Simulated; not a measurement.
# The cost of calculations on C4H4BNOS

C4H4BNOS (SMILES Bc1nc(C=O)cs1) has 12 atoms, and is taken here as neutral and with spin multiplicity 1. A run at the CCSD(T)/def2-SVP level (136 basis functions) needed 21 s, on 2 threads of an Intel Xeon 6975P-C (Granite Rapids).

Neighbour distances include: C–S 1.69 to 1.76 Å, C–O 1.20 Å, C–N 1.32 to 1.35 Å, C–C 1.39 to 1.48 Å. Single points, computed with an electronic-structure code. Each one ran with 2 threads of an Intel Xeon 6975P-C (Granite Rapids).
- MP2 (def2-TZVPP, 315 functions; 12 frozen orbitals): 15 s; energy −706.73768 hartree, correlation energy −1.31765 hartree
- CCSD(T) (def2-SVP, 136 functions; 12 frozen orbitals): 21 s; energy −706.07880 hartree, correlation energy −1.15194 hartree

No cost ratio is given, since the runs differ in settings.

Another geometry was used too. Neighbour distances include: C–S 1.69 to 1.79 Å, C–O 1.20 Å, C–N 1.29 to 1.35 Å, C–C 1.39 to 1.46 Å. Single point, computed with an electronic-structure code. Settings: def2-SVP (136 functions); no search from other starts. r²SCAN-D4 took 2.5 s on 2 threads of an Intel Xeon 6975P-C (Granite Rapids). Result: energy −707.26227 hartree, HOMO–LUMO gap 2.86 eV.

The CCSD(T)/def2-SVP run was launched with `dft run input.yaml --threads 2 --pin off --max-ram 5220MiB --events-out events.jsonl --progress --plain --runs-dir runs`.

Each time is the wall time of a single run on a host shared with other jobs, which makes it rough. The program was a development build of December 2026, and later builds may differ in speed. Unless noted, its times include a search for a lower state from other starts. The results hold for the settings shown, and need not be converged.
